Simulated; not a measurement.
# How long does PBE0 take for AuPHF3?

AuPHF3 has 6 atoms, and is taken here with a charge of −1 and with spin multiplicity 2. A run at the PBE0-D4/def2-TZVPD level (215 basis functions) needed 38 s, on 4 threads of an Intel Xeon at 2.5 GHz, building on an earlier run. Every run below took under a minute.

Neighbour distances: Au–P 2.30 Å, P–F 1.60 Å, Au–H 1.62 Å. Single points, run with an electronic-structure code. Settings: def2-TZVPD (215 functions); unrestricted; no search from other starts; core potential; started from an earlier run. Hardware for each run: 4 threads of an Intel Xeon at 2.5 GHz.

| Method | Energy (hartree) | Wall time |
| --- | --- | --- |
| PBE-D4 | −777.13019 | 28 s |
| r²SCAN-D4 | −777.43340 | 46 s |
| PBE0-D4 | −777.09705 | 38 s |

No ratio to PBE-D4 is drawn for r²SCAN-D4 or PBE0-D4, because of a start from an earlier run. The highest filled level lies above zero in at least one run, where the extra charge is then held only by the finite basis.

The PBE0-D4 run was launched with `dft run in.yaml --threads 4 --pin off --events-out ev --progress --plain --max-ram 3916MiB`.

Each time is the wall time of a single run on a host shared with other jobs, which makes it rough. The program was a development build of December 2026, and later builds may differ in speed. Results belong to these settings; their convergence is not shown here.
